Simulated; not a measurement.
# Ge2NH7: results and run times by method

Ge2NH7 has 10 atoms, and is taken here with a charge of −1 and with spin multiplicity 2. A run at the PBE0-D4/def2-TZVPD level (208 basis functions) needed 22 s, on 4 threads of an Intel Xeon at 2.5 GHz, building on an earlier run. Every run below took under a minute.

Neighbour distances: Ge–N 1.83 to 1.84 Å, Ge–H 1.54 to 1.55 Å, N–H 1.02 Å. Single points, computed with an electronic-structure code. Settings: def2-TZVPD (208 functions); unrestricted; no search from other starts; started from an earlier run. Hardware for each run: 4 threads of an Intel Xeon at 2.5 GHz.
- PBE-D4: 10 s; energy −4212.25009 hartree
- r²SCAN-D4: 14 s; energy −4212.90251 hartree
- PBE0-D4: 22 s; energy −4212.36341 hartree

No ratio to PBE-D4 is drawn for r²SCAN-D4 or PBE0-D4, because of a start from an earlier run. The highest filled level lies above zero in at least one run, where the extra charge is then held only by the finite basis.

The PBE0-D4 run was launched with `dft run in.yaml --threads 4 --pin off --events-out ev --progress --plain --max-ram 3916MiB`.

Times are wall-clock times, each measured once on a host shared with other jobs, which makes it rough. The times of the program are those of a development build of December 2026. The results hold for the settings shown, and need not be converged.
